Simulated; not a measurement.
# Timings for GeSi2SbH5: HF and r²SCAN

GeSi2SbH5 (SMILES [SiH3][SiH2][Ge]#[Sb]) has 9 atoms, and is taken here as neutral and with spin multiplicity 1. A run at the r²SCAN-D4/def2-SVP level (119 basis functions) needed 3.9 s, on 2 threads of an AMD EPYC 7R43 (Zen 3). Every run below took under ten seconds.

Neighbour distances: Ge–Sb 2.48 Å, Ge–Si 2.44 Å, Si–Si 2.30 Å, Si–H 1.46 to 1.48 Å. Single points, computed with an electronic-structure code. Each one ran with 2 threads of an AMD EPYC 7R43 (Zen 3).
- r²SCAN-D4 (def2-SVP, 119 functions; no search from other starts; core potential): 3.9 s; energy −2898.81222 hartree, HOMO–LUMO gap 1.16 eV
- HF (STO-3G, 68 functions): 2.3 s; energy −8877.19442 hartree

No ratio is drawn from the two times, since the runs differ in settings.

The r²SCAN-D4/def2-SVP run was launched with `dft run input.yaml --threads 2 --pin off --max-ram 4350MiB --events-out events.jsonl --progress --plain --runs-dir runs`.

Each time is the wall time of a single run on a shared host, where other jobs can slow it. The program was a development build of December 2026, and later builds may differ in speed. Unless noted, its times include a search for a lower state from other starts. The results hold for the settings shown, and need not be converged.
